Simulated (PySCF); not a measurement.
# C8H8O: results and run times by method

C8H8O (SMILES Cc1cccc(C=O)c1) has 17 atoms, and is taken here as neutral and with spin multiplicity 1. A TDDFT calculation at the PBE0/def2-SVPD level (247 basis functions) took 3.8 min in PySCF, on 1 thread of an Intel Xeon at 2.5 GHz.

Neighbour distances: C–O 1.20 Å, C–C 1.38 to 1.50 Å, C–H 1.08 to 1.11 Å. TDDFT calculations with polarisability, run with PySCF 2.14.0 (with in-house routines). Settings: density fitting.

| Method | Basis | Lowest singlet excitation (eV) | HOMO–LUMO gap (eV) | Wall time | Hardware | Notes |
| --- | --- | --- | --- | --- | --- | --- |
| PW91 | 6-31G* (142 functions) | 3.31 | 3.12 | 31 s | 1 thread, Arm Neoverse V1 | 3 singlets and 2 triplets; Tamm–Dancoff |
| PBE0 | def2-SVPD (247 functions) | 3.71 | 5.54 | 3.8 min | 1 thread, Intel Xeon at 2.5 GHz | 6 singlets and 2 triplets |

No ratio is drawn from the two times, since the runs differ in hardware and settings. A busy host probably lengthened the run of PBE0/def2-SVPD.

Each time is the wall time of a single run on a host shared with other jobs, which makes it rough. The results hold for the settings shown, and need not be converged.
